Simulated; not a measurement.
How long does CCSD(T) take for C2H4SiZn?

C2H4SiZn (SMILES [ZnH][C]1=C[SiH2]1) has 8 atoms, and is taken here as neutral and with spin multiplicity 1. A run at the CCSD(T)/def2-TZVPP level (224 basis functions) took 78 s, on 4 threads of an Arm Neoverse V1. Every run below took under five minutes.

Neighbour distances include: Zn–C 1.91 Å, Si–C 1.80 to 1.84 Å, C–C 1.34 Å, Zn–H 1.54 Å. Single points, computed with an electronic-structure code. Each one ran with 4 threads of an Arm Neoverse V1.

Method     Basis                       Energy (hartree)  Correlation energy (hartree)  HOMO–LUMO gap (eV)  Dipole (D)  Wall time  Notes
PBE-D4     def2-TZVPP (224 functions)  −2146.93795       –                             3.43                0.52        2.3 s      also forces
r²SCAN-D4  def2-TZVPP (224 functions)  −2147.36755       –                             3.80                0.53        4.4 s      also forces
PBE0-D4    def2-TZVPP (224 functions)  −2146.98961       –                             5.30                –           2.9 s
ωB97M-V    def2-TZVPP (224 functions)  −2147.29866       –                             9.00                0.47        11 s       also forces
ωB97X-V    def2-TZVPP (224 functions)  −2147.21517       –                             9.39                –           7.5 s
B2PLYP     def2-TZVPP (224 functions)  −2146.98073       –                             –                   –           4.9 s      16 frozen orbitals
MP2        def2-QZVPP (404 functions)  −2145.80552       −1.00952                      –                   –           17 s       16 frozen orbitals
CCSD(T)    def2-TZVPP (224 functions)  −2145.70693       −0.96435                      –                   –           78 s       16 frozen orbitals

On like hardware and at like settings, r²SCAN-D4/def2-TZVPP took about 1.9 times as long as PBE-D4/def2-TZVPP, and ωB97M-V/def2-TZVPP about 4.7 times. No ratio to PBE-D4/def2-TZVPP is drawn for the other higher levels, since the runs differ in settings.

The CCSD(T)/def2-TZVPP run was launched with:
    dft run in.yaml --threads 4 --pin off --events-out ev --progress --plain --max-ram 10444MiB

Each time is the wall time of a single run on a host shared with other jobs, which makes it rough. The times of the program are those of a development build of December 2026. Unless noted, its times include a search for a lower state from other starts. Results belong to these settings; their convergence is not shown here.
